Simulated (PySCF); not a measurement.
# What KT2 and PBE0 cost for C6H11NO2

C6H11NO2 (SMILES COC1C=NC(OC)C1) has 20 atoms, and is taken here as neutral and with spin multiplicity 1. An NMR calculation at the PBE0/pcSseg-1 level (208 basis functions) finished in 73 s in PySCF, on 1 thread of an AMD EPYC 7R43 (Zen 3). Every run below took under five minutes.

Neighbour distances: C–O 1.40 Å, C–N 1.27 to 1.47 Å, C–C 1.51 to 1.53 Å, C–H 1.10 to 1.11 Å. NMR calculations, computed with PySCF 2.14.0 (with in-house routines). Settings: pcSseg-1 (208 functions); density fitting. Hardware for each run: 1 thread of an AMD EPYC 7R43 (Zen 3).
- KT2: 2.0 min; mean C shielding 96.8 ppm, mean H shielding 27.43 ppm, HOMO–LUMO gap 4.33 eV
- PBE0 (also field gradients): 73 s; mean C shielding 96.5 ppm, mean H shielding 27.58 ppm, HOMO–LUMO gap 6.81 eV

No ratio is drawn from the two times, since the runs differ in settings.

Each time is the wall time of a single run on a shared host, where other jobs can slow it. Results belong to these settings; their convergence is not shown here.
